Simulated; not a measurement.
# How long does MP2 take for Cu8Al2?

Cu8Al2 has 10 atoms, and is taken here as neutral and with spin multiplicity 1. A run at the MP2/def2-SVP level (284 basis functions) needed 80 s, on 6 threads of an Intel Xeon at 2.5 GHz, building on an earlier run.

Neighbour distances: Cu–Cu 2.36 to 3.18 Å, Cu–Al 2.41 to 3.12 Å, Al–Al 2.59 Å. Single points, computed with an electronic-structure code. Settings: no search from other starts. Hardware for each run: 6 threads of an Intel Xeon at 2.5 GHz.

| Method | Basis | Energy (hartree) | Correlation energy (hartree) | HOMO–LUMO gap (eV) | Dipole (D) | Wall time | Notes |
| --- | --- | --- | --- | --- | --- | --- | --- |
| PBE-D4 | def2-SVP (284 functions) | −13605.11090 | – | 0.55 | 0.91 | 17 s | started from an earlier run; also forces |
| r²SCAN-D4 | def2-SVP (284 functions) | −13607.17824 | – | 0.62 | – | 39 s | started from an earlier run |
| HF | STO-3G (162 functions) | −13441.15070 | – | 4.33 | – | 97 s |  |
| PBE0-D4 | def2-SVP (284 functions) | −13605.09771 | – | 1.57 | – | 47 s | started from an earlier run |
| MP2 | def2-SVP (284 functions) | −13596.18178 | −2.89186 | – | – | 80 s | 82 frozen orbitals; started from an earlier run |

No ratio to PBE-D4/def2-SVP is drawn for r²SCAN-D4/def2-SVP, PBE0-D4/def2-SVP or MP2/def2-SVP, since the runs differ in settings.

The MP2/def2-SVP run was launched with `dft run in.yaml --threads 6 --pin off --events-out ev --progress --plain --max-ram 7833MiB`.

Each time is the wall time of a single run on a shared host, where other jobs can slow it. The program was a development build of December 2026, and later builds may differ in speed. Results belong to these settings; their convergence is not shown here.
